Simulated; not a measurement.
# Timings for KCu3Al12: PBEsol and r²SCAN

The system is a crystal of composition KCu3Al12. A relaxation of cell and atoms at the r²SCAN level (16 atoms, 6×6×4 k mesh) needed 2.1 min, on 2 threads of an Intel Xeon 6975P-C (Granite Rapids). Every run below took under five minutes.

Starting cell: 16 atoms, space group P4/mmm, edges of 5.715, 5.715 and 7.986 Å, angles of 90°, 16.30 Å³ per atom. Relaxation of cell and atoms, computed with an electronic-structure code. Settings: plane waves to 500 eV with PAW; a 6×6×4 k mesh; no spin polarisation. r²SCAN took 2.1 min on 2 threads of an Intel Xeon 6975P-C (Granite Rapids). Result: relaxed volume 16.32 Å³/atom, no gap.

Starting cell: 16 atoms, space group P4/mmm, edges of 5.724, 5.724 and 7.973 Å, angles of 90°, 16.32 Å³ per atom. Relaxation of cell and atoms, run with an electronic-structure code. Settings: plane waves to 420 eV with PAW; a 6×6×4 k mesh; no spin polarisation. PBEsol took 1.8 min on 2 threads of an AMD EPYC 7R43 (Zen 3). Result: relaxed volume 16.32 Å³/atom, no gap.

The r²SCAN run was launched with `dft run input.yaml --threads 2 --pin off --max-ram 5120MiB --backend cpu --events-out ev --progress --plain --runs-dir out`.

Times are wall-clock times, each measured once on a shared host, where other jobs can slow it. The times of the program are those of a development build of December 2026. Results belong to these settings; their convergence is not shown here.
